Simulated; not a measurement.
# The cost of calculations on C2H11O2PSi2

C2H11O2PSi2 (SMILES CCO[SiH2]O[SiH2]P) has 18 atoms, and is taken here as neutral and with spin multiplicity 1. A run at the CCSD(T)/def2-SVP level (165 basis functions) needed 55 s, on 4 threads of an Arm Neoverse V1. Every run below took under a minute.

Neighbour distances include: Si–P 2.28 Å, Si–O 1.66 Å, C–O 1.42 Å, C–C 1.52 Å. Single points, run with an electronic-structure code. Each one ran with 4 threads of an Arm Neoverse V1.

| Method | Basis | Energy (hartree) | Correlation energy (hartree) | Wall time | Notes |
| --- | --- | --- | --- | --- | --- |
| MP2 | def2-TZVPP (404 functions) | −1151.97035 | −1.22229 | 17 s | 19 frozen orbitals |
| CCSD(T) | def2-SVP (165 functions) | −1151.21925 | −1.08308 | 55 s | 19 frozen orbitals |

No ratio is drawn from the two times, since the runs differ in settings.

Another geometry was used too. Neighbour distances include: Si–P 2.25 Å, Si–O 1.61 to 1.62 Å, C–O 1.40 Å, C–C 1.52 Å. Single point, computed with an electronic-structure code. Settings: def2-SVP (165 functions); no search from other starts. r²SCAN-D4 took 2.6 s on 4 threads of an Arm Neoverse V1. Result: energy −1153.05658 hartree.

The CCSD(T)/def2-SVP run was launched with `dft run input.yaml --threads 4 --pin off --max-ram 7830MiB --events-out events.jsonl --progress --plain --runs-dir runs`.

Each time is the wall time of a single run on a shared host, where other jobs can slow it. The times of the program are those of a development build of December 2026. Unless noted, its times include a search for a lower state from other starts. Results belong to these settings; their convergence is not shown here.
